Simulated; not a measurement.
# Ga2BHF: results and run times by method

Ga2BHF has 5 atoms, and is taken here with a charge of +1 and with spin multiplicity 1. A run at the r²SCAN-D4/def2-SVP level (97 basis functions) needed 1.1 s, on 2 threads of an Intel Xeon 6975P-C (Granite Rapids). Every run below took under ten seconds.

Neighbour distances: Ga–B 2.37 to 2.47 Å, B–F 1.49 Å, B–H 1.19 Å. Single points, run with an electronic-structure code. Each run used 2 threads of an Intel Xeon 6975P-C (Granite Rapids).

| Method | Basis | Energy (hartree) | HOMO–LUMO gap (eV) | Wall time | Notes |
| --- | --- | --- | --- | --- | --- |
| r²SCAN-D4 | def2-SVP (97 functions) | −3974.03888 | 0.72 | 1.1 s | no search from other starts |
| HF | STO-3G (47 functions) | −3924.37156 | – | 1.3 s |  |

No ratio is drawn from the two times, since the runs differ in settings.

The r²SCAN-D4/def2-SVP run was launched with `dft run input.yaml --threads 2 --pin off --max-ram 4350MiB --events-out events.jsonl --progress --plain --runs-dir runs`.

Each time is the wall time of a single run on a shared host, where other jobs can slow it. The program was a development build of December 2026, and later builds may differ in speed. Unless noted, its times include a search for a lower state from other starts. Results belong to these settings; their convergence is not shown here.
